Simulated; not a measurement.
# What PBE and r²SCAN cost for Al4SbN3

The system is a crystal of composition Al4SbN3. A run at the r²SCAN level (8 atoms, 8×8×2 k mesh) took 4.3 s, on 4 threads of an Intel Xeon 6975P-C (Granite Rapids). Every run below took under a minute.

Cell: 8 atoms, space group P-4m2, edges of 3.092, 3.092 and 11.978 Å, angles of 90°, 14.32 Å³ per atom. Single points with forces, stress and bands on a path, run with an electronic-structure code. Settings: an 8×8×2 k mesh; no spin polarisation. Each one ran with 4 threads of an Intel Xeon 6975P-C (Granite Rapids).
- PBE (plane waves to 420 eV with PAW): 2.8 s; no gap, pressure 2.9 GPa, largest force 0.247 eV/Å
- r²SCAN (plane waves to 500 eV with PAW): 4.3 s; no gap, pressure 0.0 GPa, largest force 0.003 eV/Å

No cost ratio is given, since the runs differ in settings.

Starting cell: 8 atoms, space group P-4m2, edges of 3.132, 3.132 and 11.876 Å, angles of 90°, 14.56 Å³ per atom. Relaxation of cell and atoms, computed with an electronic-structure code. Settings: plane waves to 500 eV with PAW; an 8×8×2 k mesh; no spin polarisation. r²SCAN took 21 s on 4 threads of an Intel Xeon 6975P-C (Granite Rapids). Result: relaxed volume 14.32 Å³/atom, no gap.

The r²SCAN (single point) run was launched with `dft run input.yaml --threads 4 --pin off --max-ram 6451MiB --backend cpu --events-out ev --progress --plain --runs-dir out`.

Times are wall-clock times, each measured once on a host shared with other jobs, which makes it rough. The times of the program are those of a development build of December 2026. Results belong to these settings; their convergence is not shown here.
